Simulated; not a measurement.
Timings for AgInSnS4: PBE and r²SCAN

The system is a crystal of composition AgInSnS4. A run at the r²SCAN level (14 atoms, 5×5×5 k mesh) finished in 2.3 min, on 1 thread of an Arm Neoverse V1.

Cell: 14 atoms, space group Imma, edges of 7.734 Å, angles of 120.1°, 119.8° and 90.1°, 23.38 Å³ per atom. Single points with forces, stress, populations and field gradients, run with an electronic-structure code. Settings: a 5×5×5 k mesh; no spin polarisation. Each one ran with 1 thread of an Arm Neoverse V1.

Method  Basis        Gap (eV)  Pressure (GPa)  Largest force (eV/Å)  Wall time
PBE     PAW, 420 eV  0.45      −0.3            0.074                 74 s
r²SCAN  PAW, 500 eV  0.77      −2.3            0.143                 2.3 min

No ratio is drawn from the two times, since the runs differ in settings.

The r²SCAN run was launched with:
    dft run input.yaml --threads 1 --pin off --max-ram 2560MiB --backend cpu --events-out ev --progress --plain --runs-dir out

Times are wall-clock times, each measured once on a shared host, where other jobs can slow it. The times of the program are those of a development build of December 2026. Gaps are read on the k mesh, which can miss the band edges. The results hold for the settings shown, and need not be converged.
